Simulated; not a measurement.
# C16H48Si7 at 2 levels of theory: results, times and hardware

C16H48Si7 has 71 atoms, and is taken here with a charge of −1 and with spin multiplicity 2. A run at the PBE0-D4/def2-SVP level (590 basis functions) finished in 14 s, on one NVIDIA H100 GPU and 2 threads of an AMD EPYC 7R13 (Zen 3). Every run below took under a minute.

Neighbour distances: Si–Si 2.36 to 2.37 Å, Si–C 1.90 to 1.91 Å, C–H 1.11 Å. Single points, computed with an electronic-structure code. Settings: def2-SVP (590 functions); unrestricted; no search from other starts; density fitting. Each run used one NVIDIA H100 GPU and 2 threads of an AMD EPYC 7R13 (Zen 3).

| Method | Energy (hartree) | Wall time | Notes |
| --- | --- | --- | --- |
| PBE-D4 | −2662.23215 | 9.0 s | started from an earlier run |
| PBE0-D4 | −2662.58252 | 14 s |  |

No cost ratio is given, since the runs differ in settings. The highest filled level lies above zero in at least one run, where the extra charge is then held only by the finite basis.

The PBE0-D4 run was launched with `dft run in.yaml --threads 2 --pin off --events-out ev --progress --plain --max-ram 32768MiB --backend cuda --devices 0, --max-vram 18GiB`.

Each time is the wall time of a single run on a shared host, where other jobs can slow it. Other jobs may have used the GPU too. The times of the program are those of a development build of December 2026. Results belong to these settings; their convergence is not shown here.
